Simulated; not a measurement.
# What HF and r²SCAN cost for InSi2H3Cl

InSi2H3Cl has 7 atoms, and is taken here as neutral and with spin multiplicity 2. A run at the r²SCAN-D4/def2-SVP level (95 basis functions) finished in 2.4 s, on 2 threads of an Intel Xeon 6975P-C (Granite Rapids).

Neighbour distances include: In–Cl 2.57 Å, In–Si 2.89 to 3.12 Å, Si–Cl 2.55 Å, Si–Si 2.36 Å. Single points, computed with an electronic-structure code. Settings: unrestricted. Each one ran with 2 threads of an Intel Xeon 6975P-C (Granite Rapids).

| Method | Basis | Energy (hartree) | Wall time | Notes |
| --- | --- | --- | --- | --- |
| r²SCAN-D4 | def2-SVP (95 functions) | −1230.77961 | 2.4 s | no search from other starts; core potential |
| HF | STO-3G (57 functions) | −6710.36513 | 1.2 s |  |

No ratio is drawn from the two times, since the runs differ in settings.

The r²SCAN-D4/def2-SVP run was launched with `dft run input.yaml --threads 2 --pin off --max-ram 4350MiB --events-out events.jsonl --progress --plain --runs-dir runs`.

Times are wall-clock times, each measured once on a host shared with other jobs, which makes it rough. The times of the program are those of a development build of December 2026. Unless noted, its times include a search for a lower state from other starts. Results belong to these settings; their convergence is not shown here.
